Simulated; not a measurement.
# How long does PBE0 take for C2H7AlBF?

C2H7AlBF (SMILES CC[BH][AlH][F]) has 12 atoms, and is taken here as neutral and with spin multiplicity 1. A geometry optimisation at the PBE0/def2-SVP level (109 basis functions) needed 69 s, on 2 threads of an Intel Xeon Platinum 8488C (Sapphire Rapids). Every run below took under five minutes.

Neighbour distances at the start include: Al–F 1.83 Å, Al–B 2.01 Å, C–C 1.49 Å, B–C 1.61 Å. Geometry optimisations, run with an electronic-structure code.
- PBE-D4 (STO-3G, 36 functions; no search from other starts): 28 s on 1 thread of an Intel Xeon 6975P-C (Granite Rapids); energy −441.52936 hartree, dipole 0.56 D
- PBE0 (def2-SVP, 109 functions): 69 s on 2 threads of an Intel Xeon Platinum 8488C (Sapphire Rapids); energy −447.00138 hartree, dipole 2.43 D

No cost ratio is given, since the runs differ in hardware and settings.

The PBE0/def2-SVP run was launched with `dft run input.yaml --threads 2 --pin off --max-ram 3072MiB --backend cpu --events-out ev --progress --plain --runs-dir out`.

Times are wall-clock times, each measured once on a host shared with other jobs, which makes it rough. The times of the program are those of a development build of December 2026. Unless noted, its times include a search for a lower state from other starts. The results hold for the settings shown, and need not be converged.
